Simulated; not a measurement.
# C2H3FSSi at 11 levels of theory: results, times and hardware

C2H3FSSi (SMILES FC1[SiH2]C1=S) has 8 atoms, and is taken here as neutral and with spin multiplicity 1. A run at the CCSD(T)/def2-TZVPP level (219 basis functions) finished in 5.1 min, on 2 threads of an AMD EPYC. Every run below took under ten minutes.

Neighbour distances include: C–S 1.61 Å, Si–C 1.86 to 1.92 Å, C–F 1.35 Å, C–C 1.45 Å. Single points, run with an electronic-structure code. Each run used 2 threads of an AMD EPYC.

| Method | Basis | Energy (hartree) | Correlation energy (hartree) | HOMO–LUMO gap (eV) | Dipole (D) | Wall time | Notes |
| --- | --- | --- | --- | --- | --- | --- | --- |
| BLYP-D4 | def2-TZVPP (219 functions) | −865.52300 | – | 1.56 | – | 8.0 s |  |
| revPBE-D4 | def2-TZVPP (219 functions) | −865.38468 | – | 1.56 | – | 8.5 s |  |
| B97M-V | def2-TZVPP (219 functions) | −865.33593 | – | 1.92 | – | 25 s |  |
| r²SCAN-D4 | def2-TZVPP (219 functions) | −865.40630 | – | 1.79 | 3.29 | 16 s | also forces |
| HSE06-D4 | def2-TZVPP (219 functions) | −865.07705 | – | 2.72 | – | 13 s |  |
| PBE0-D4 | def2-TZVPP (219 functions) | −865.09916 | – | 3.50 | – | 13 s |  |
| ωB97X-V | def2-TZVPP (219 functions) | −865.37302 | – | 7.88 | – | 28 s |  |
| PBE-QIDH | def2-TZVPP (219 functions) | −864.88936 | – | – | – | 25 s | 13 frozen orbitals |
| MP2 | def2-QZVPP (401 functions) | −864.31664 | −0.92239 | – | – | 90 s | 13 frozen orbitals |
| RPA@PBE | def2-TZVPP (219 functions) | −864.68454 | −1.38726 | – | – | 21 s | 13 frozen orbitals |
| CCSD(T) | def2-TZVPP (219 functions) | −864.29713 | −0.93069 | – | – | 5.1 min | 13 frozen orbitals |

With matching settings and hardware, PBE-QIDH/def2-TZVPP took about 3.1 times as long as BLYP-D4/def2-TZVPP, RPA@PBE/def2-TZVPP about 2.6 times and CCSD(T)/def2-TZVPP about 38 times. No ratio to BLYP-D4/def2-TZVPP is drawn for r²SCAN-D4/def2-TZVPP or MP2/def2-QZVPP, since the runs differ in settings.

The CCSD(T)/def2-TZVPP run was launched with `dft run in.yaml --threads 2 --pin off --events-out ev --progress --plain --max-ram 4352MiB`.

Times are wall-clock times, each measured once on a shared host, where other jobs can slow it. The program was a development build of December 2026, and later builds may differ in speed. Unless noted, its times include a search for a lower state from other starts. The results hold for the settings shown, and need not be converged.
